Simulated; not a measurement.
# The cost of calculations on C3H2O

C3H2O has 6 atoms, and is taken here with a charge of −1 and with spin multiplicity 2. A run at the BHLYP/aug-pcseg-2 level (230 basis functions) needed 31 s, on 2 threads of an AMD EPYC 7R13 (Zen 3). Every run below took under a minute.

Neighbour distances: C–O 1.20 Å, C–C 1.20 to 1.44 Å, C–H 1.07 to 1.11 Å. Single points, run with an electronic-structure code. Settings: unrestricted. Hardware for each run: 2 threads of an AMD EPYC 7R13 (Zen 3).
- SVWN5 (6-31G, 40 functions): 0.72 s; energy −188.96117 hartree
- BHLYP (aug-pcseg-2, 230 functions): 31 s; energy −190.61225 hartree

No cost ratio is given, since the runs differ in settings.

The BHLYP/aug-pcseg-2 run was launched with `dft run in.yaml --threads 2 --pin off --events-out ev --progress --plain --max-ram 32768MiB --backend cpu`.

Times are wall-clock times, each measured once on a shared host, where other jobs can slow it. The program was a development build of December 2026, and later builds may differ in speed. Unless noted, its times include a search for a lower state from other starts. Results belong to these settings; their convergence is not shown here.
